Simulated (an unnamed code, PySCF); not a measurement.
# Timings for C5H6BCl2N: CCSD(T) and more

C5H6BCl2N (SMILES Cn1cccc1B(Cl)Cl) has 15 atoms, and is taken here as neutral and with spin multiplicity 1. A run at the CCSD(T)/def2-SVP level (164 basis functions) took 60 s in the unnamed code, on 4 threads of an Arm Neoverse V2.

Neighbour distances include: B–Cl 1.73 to 1.74 Å, C–N 1.34 to 1.44 Å, C–C 1.38 to 1.40 Å, B–C 1.52 Å. NMR calculations, run with PySCF 2.14.0 (with in-house routines). Settings: density fitting. Each run used 1 thread of an Arm Neoverse V1.
- OPBE (cc-pVDZ, 164 functions): mean C shielding 93.9 ppm, mean H shielding 26.33 ppm, HOMO–LUMO gap 3.63 eV
- B3LYP (pcseg-1, 164 functions; also field gradients, a triplet excitation and fields on a grid): mean C shielding 79.8 ppm, mean H shielding 26.46 ppm, HOMO–LUMO gap 4.93 eV
- PBE0 (pcSseg-1, 197 functions; also field gradients): mean C shielding 72.7 ppm, mean H shielding 26.17 ppm, HOMO–LUMO gap 5.30 eV

No ratio to OPBE/cc-pVDZ is drawn for B3LYP/pcseg-1 or PBE0/pcSseg-1, since the runs differ in settings.

Another geometry was used too. Neighbour distances include: B–Cl 1.76 to 1.77 Å, C–N 1.35 to 1.44 Å, C–C 1.39 to 1.40 Å, B–C 1.52 Å. Single points, run with the unnamed code. Each run used 4 threads of an Arm Neoverse V2.
- MP2 (def2-TZVPP, 385 functions; 17 frozen orbitals): 14 s; energy −1192.65863 hartree, correlation energy −1.48657 hartree
- CCSD(T) (def2-SVP, 164 functions; 17 frozen orbitals): 60 s; energy −1191.85350 hartree, correlation energy −1.28560 hartree

No cost ratio is given, since the runs differ in settings.

Neighbour distances include: B–Cl 1.73 to 1.74 Å, C–N 1.34 to 1.44 Å, C–C 1.38 to 1.40 Å, B–C 1.52 Å. Single point, computed with the unnamed code. Settings: def2-SVP (164 functions); no search from other starts. r²SCAN-D4 took 3.0 s on 4 threads of an Arm Neoverse V2. Result: energy −1193.54238 hartree.

The CCSD(T)/def2-SVP run was launched with `dft run input.yaml --threads 4 --pin off --max-ram 7830MiB --events-out events.jsonl --progress --plain --runs-dir runs`.

Times are wall-clock times, each measured once on a shared host, where other jobs can slow it. The times of the unnamed code are those of a development build of December 2026. Unless noted, its times include a search for a lower state from other starts. Results belong to these settings; their convergence is not shown here.
